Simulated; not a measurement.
# Timings for In32As33: PBEsol and HSE06

The system is a supercell of composition In32As33. A run at the HSE06 level (65 atoms, 1×1×1 shifted k mesh) took 2.9 min, on one NVIDIA GB300 GPU and 8 threads of an Arm Neoverse V2. Every run below took under five minutes.

Cell: 65 atoms, edges of 12.175 Å, angles of 90°, 27.76 Å³ per atom. Single point with forces, populations and analysis of states, computed with an electronic-structure code. Settings: plane waves to 420 eV with PAW; a 1×1×1 shifted k mesh; spin-polarised; symmetry off. HSE06 took 2.9 min on one NVIDIA GB300 GPU and 8 threads of an Arm Neoverse V2. Result: largest force 0.277 eV/Å.

At one k point in this cell, the results of HSE06 may be off.

Starting cell: 65 atoms, edges of 12.175 Å, angles of 90°, 27.76 Å³ per atom. Its atoms' positions may differ from those above. Relaxation of the atoms, computed with an electronic-structure code. Further output: populations. Settings: plane waves to 420 eV with PAW; a 1×1×1 shifted k mesh; spin-polarised; symmetry off. PBEsol took 32 s on one NVIDIA GB200 GPU and 8 threads of an Arm Neoverse V2. Result: gap 0.12 eV, net moment 1.00 μB.

The HSE06 run was launched with `dft run in.yaml --threads 8 --pin off --max-ram 118750MiB --runs-dir r --events-out ev --progress --plain --backend cuda --devices 0,`.

Times are wall-clock times, each measured once on a host shared with other jobs, which makes it rough. Other jobs may have used the GPU too. The times of the program are those of a development build of December 2026. With spin, its times can include a search for a lower state. Gaps lie between the cell's highest filled and lowest empty level on the k mesh. The results hold for the settings shown, and need not be converged.
